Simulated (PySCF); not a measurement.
# C4H6B2OS: results and run times by method

C4H6B2OS (SMILES BOBc1cccs1) has 14 atoms, and is taken here as neutral and with spin multiplicity 1. An NMR calculation at the PBE0/pcSseg-1 level (173 basis functions) finished in 16 s in PySCF, on 1 thread of an Arm Neoverse V2. Every run below took under a minute.

Neighbour distances include: C–S 1.71 to 1.73 Å, B–O 1.33 to 1.34 Å, C–C 1.38 to 1.41 Å, B–C 1.54 Å. NMR calculations, run with PySCF 2.14.0 (with in-house routines). Settings: pcSseg-1 (173 functions); density fitting. Each run used 1 thread of an Arm Neoverse V2.
- KT3: 24 s; mean C shielding 54.0 ppm, mean H shielding 24.90 ppm, HOMO–LUMO gap 3.82 eV
- PBE0 (continuum solvent, water): 16 s; mean C shielding 41.7 ppm, mean H shielding 24.51 ppm, HOMO–LUMO gap 5.60 eV

No ratio is drawn from the two times, since the runs differ in settings.

Times are wall-clock times, each measured once on a shared host, where other jobs can slow it. The results hold for the settings shown, and need not be converged.
